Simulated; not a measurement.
# The cost of calculations on InSi2H3Cl

InSi2H3Cl (SMILES [SiH][In]1[SiH2][Cl]->1) has 7 atoms, and is taken here as neutral and with spin multiplicity 2. A run at the r²SCAN-D4/def2-SVP level (95 basis functions) finished in 2.2 s, on 2 threads of an Intel Xeon 6975P-C (Granite Rapids).

Neighbour distances: In–Cl 2.65 Å, In–Si 2.69 to 2.81 Å, Si–Cl 2.37 Å, Si–H 1.49 to 1.54 Å. Single points, computed with an electronic-structure code. Settings: unrestricted. Each run used 2 threads of an Intel Xeon 6975P-C (Granite Rapids).
- r²SCAN-D4 (def2-SVP, 95 functions; no search from other starts; core potential): 2.2 s; energy −1230.74959 hartree
- HF (STO-3G, 57 functions): 4.8 s; energy −6710.33386 hartree

No cost ratio is given, since the runs differ in settings. ⟨S²⟩ of the unrestricted determinant reaches 1.06, against 0.75 for a pure spin state.

The r²SCAN-D4/def2-SVP run was launched with `dft run input.yaml --threads 2 --pin off --max-ram 4350MiB --events-out events.jsonl --progress --plain --runs-dir runs`.

Each time is the wall time of a single run on a shared host, where other jobs can slow it. The program was a development build of December 2026, and later builds may differ in speed. Unless noted, its times include a search for a lower state from other starts. Results belong to these settings; their convergence is not shown here.
